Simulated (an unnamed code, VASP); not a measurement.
# Ta2PtN4: results and run times by method

The system is a crystal of composition Ta2PtN4. A relaxation of cell and atoms at the r²SCAN+rVV10 level (7 atoms, 4×4×8 k mesh) took 28 min in VASP, with 1 MPI rank on an Intel Xeon Platinum 8259CL (Cascade Lake).

Starting cell: 7 atoms, space group P4/mmm, edges of 5.235, 5.235 and 2.736 Å, angles of 90°, 10.71 Å³ per atom. Relaxation of cell and atoms, run with VASP 6.6.1. Settings: plane waves to 600 eV with PAW (N, Pt, Ta_pv); a 4×4×8 k mesh; no spin polarisation. r²SCAN+rVV10 took 28 min with 1 MPI rank on an Intel Xeon Platinum 8259CL (Cascade Lake). Result: relaxed volume 10.87 Å³/atom, no gap.

The time of r²SCAN+rVV10 includes a first step with PBE, which took 1.7 min. A busy host probably lengthened the run of r²SCAN+rVV10.

Starting cell: 7 atoms, space group P4/mmm, edges of 5.167, 5.167 and 2.999 Å, angles of 90°, 11.44 Å³ per atom. Relaxation of cell and atoms, run with the unnamed code. Settings: plane waves to 420 eV with PAW; a 4×4×8 k mesh; no spin polarisation; PBEsol. Result: relaxed volume 10.71 Å³/atom, no gap.

Each step of the r²SCAN+rVV10 run was launched with `mpirun -np 1 vasp_std > vasp.out`.

Each time is the wall time of a single run on a shared host, where other jobs can slow it. Results belong to these settings; their convergence is not shown here.
